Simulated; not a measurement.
# CH4NNaSi: results and run times by method

CH4NNaSi has 8 atoms, and is taken here as neutral and with spin multiplicity 1. A run at the CCSD(T)/def2-TZVPP level (192 basis functions) finished in 71 s, on 2 threads of an Arm Neoverse V2. Every run below took under five minutes.

Neighbour distances include: Na–Si 2.74 Å, Si–C 1.94 Å, Na–N 2.34 Å, Na–C 2.86 Å. Single points, computed with an electronic-structure code. Settings: def2-TZVPP (192 functions). Each run used 2 threads of an Arm Neoverse V2.
- PBE-D4: 2.5 s; energy −546.69443 hartree
- r²SCAN-D4: 5.5 s; energy −546.96066 hartree
- B3LYP-D4: 3.1 s; energy −547.12259 hartree
- PBE0-D4: 3.4 s; energy −546.73983 hartree, HOMO–LUMO gap 3.89 eV
- ωB97M-V: 12 s; energy −546.99550 hartree
- CCSD(T) (8 frozen orbitals): 71 s; energy −546.18140 hartree, correlation energy −0.72789 hartree

With matching settings and hardware, r²SCAN-D4 took about 2.2 times as long as PBE-D4, ωB97M-V about 4.6 times and CCSD(T) about 28 times.

The CCSD(T) run was launched with `dft run in.yaml --threads 2 --pin off --events-out ev --progress --plain --max-ram 4352MiB`.

Times are wall-clock times, each measured once on a shared host, where other jobs can slow it. The program was a development build of December 2026, and later builds may differ in speed. Unless noted, its times include a search for a lower state from other starts. Results belong to these settings; their convergence is not shown here.
